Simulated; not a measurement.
# C4H7FN2Si at 3 levels of theory: results, times and hardware

C4H7FN2Si (SMILES N#CC1CCN[SiH]1F) has 15 atoms, and is taken here as neutral and with spin multiplicity 1. A run at the CCSD(T)/def2-SVP level (151 basis functions) needed 31 s, on 4 threads of an Arm Neoverse V2. Every run below took under a minute.

Neighbour distances include: Si–F 1.63 Å, Si–N 1.71 Å, Si–C 1.91 Å, C–N 1.16 to 1.46 Å. Single points, computed with an electronic-structure code. Each one ran with 4 threads of an Arm Neoverse V2.

| Method | Basis | Energy (hartree) | Correlation energy (hartree) | Wall time | Notes |
| --- | --- | --- | --- | --- | --- |
| MP2 | def2-TZVPP (357 functions) | −654.48239 | −1.41158 | 8.4 s | 12 frozen orbitals |
| CCSD(T) | def2-SVP (151 functions) | −653.75828 | −1.22481 | 31 s | 12 frozen orbitals |

No cost ratio is given, since the runs differ in settings.

Another geometry was used too. Neighbour distances include: Si–F 1.61 Å, Si–N 1.70 Å, Si–C 1.92 Å, C–N 1.14 to 1.45 Å. Single point, run with an electronic-structure code. Settings: def2-SVP (151 functions); no search from other starts. r²SCAN-D4 took 1.9 s on 4 threads of an Arm Neoverse V2. Result: energy −654.96140 hartree.

The CCSD(T)/def2-SVP run was launched with `dft run input.yaml --threads 4 --pin off --max-ram 7830MiB --events-out events.jsonl --progress --plain --runs-dir runs`.

Each time is the wall time of a single run on a shared host, where other jobs can slow it. The times of the program are those of a development build of December 2026. Unless noted, its times include a search for a lower state from other starts. Results belong to these settings; their convergence is not shown here.
